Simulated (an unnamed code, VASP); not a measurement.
The cost of calculations on ZnSnSb2

The system is a crystal of composition ZnSnSb2. A run at the HSE06 level (4 atoms, 6×6×2 k mesh) took 73 min in VASP, with 1 MPI rank on an AMD EPYC (Zen 5).

Cell: 4 atoms, space group P3m1, edges of 4.454, 4.454 and 7.351 Å, angles of 90°, 90° and 120°, 31.57 Å³ per atom. Single points with forces and stress, computed with VASP 6.6.1. Settings: no spin polarisation.

Method  Basis                       k mesh  Gap (eV)  Pressure (GPa)  Largest force (eV/Å)  Wall time  Hardware                      Notes
PBE     PAW (Sb, Sn_d, Zn), 500 eV  6×6×4   none      1.6             0.154                 34 s       1 MPI rank, Intel Xeon        also fields on a grid
r²SCAN  PAW (Sb, Sn_d, Zn), 550 eV  6×6×2   none      0.1             0.058                 1.8 min    1 MPI rank, Intel Xeon
HSE06   PAW (Sb, Sn_d, Zn), 400 eV  6×6×2   none      −0.4            0.145                 73 min     1 MPI rank, AMD EPYC (Zen 5)

No ratio to PBE is drawn for r²SCAN or HSE06, since the runs differ in hardware or settings. The times of r²SCAN and HSE06 include a first step with PBE, which took 33 s and 20 s.

Starting cell: 8 atoms, space group P3m1, edges of 4.430, 4.430 and 14.746 Å, angles of 90°, 90° and 120°, 31.32 Å³ per atom. Relaxation of cell and atoms, computed with the unnamed code. Further output: fields on a grid. Settings: plane waves to 500 eV with PAW; a 6×6×2 k mesh; no spin polarisation; r²SCAN+rVV10. Result: relaxed volume 31.50 Å³/atom, no gap.

Each step of the HSE06 run was launched with:
    mpirun -np 1 vasp_std > vasp.out

Times are wall-clock times, each measured once on a shared host, where other jobs can slow it. The results hold for the settings shown, and need not be converged.
